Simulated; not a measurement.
# Timings for C10H16: PBE and PBE0

C10H16 has 26 atoms, and is taken here as neutral and with spin multiplicity 3, which need not be its ground state. A run at the PBE0-D4/def2-TZVP level (406 basis functions) needed 17 s, on one NVIDIA H100 GPU and 2 threads of an AMD EPYC 7R13 (Zen 3).

Neighbour distances: C–C 1.54 Å, C–H 1.11 Å. Single points, run with an electronic-structure code. Settings: def2-TZVP (406 functions); unrestricted; no search from other starts; density fitting. Each run used one NVIDIA H100 GPU and 2 threads of an AMD EPYC 7R13 (Zen 3).
- PBE-D4 (started from an earlier run): 15 s; energy −390.10421 hartree
- PBE0-D4: 17 s; energy −390.14296 hartree

No cost ratio is given, since the runs differ in settings. A busy host probably lengthened the runs of PBE-D4 and PBE0-D4.

The PBE0-D4 run was launched with `dft run in.yaml --threads 2 --pin off --events-out ev --progress --plain --max-ram 32768MiB --backend cuda --devices 0, --max-vram 18GiB`.

Each time is the wall time of a single run on a shared host, where other jobs can slow it. Other jobs may have used the GPU too. The times of the program are those of a development build of December 2026. The results hold for the settings shown, and need not be converged.
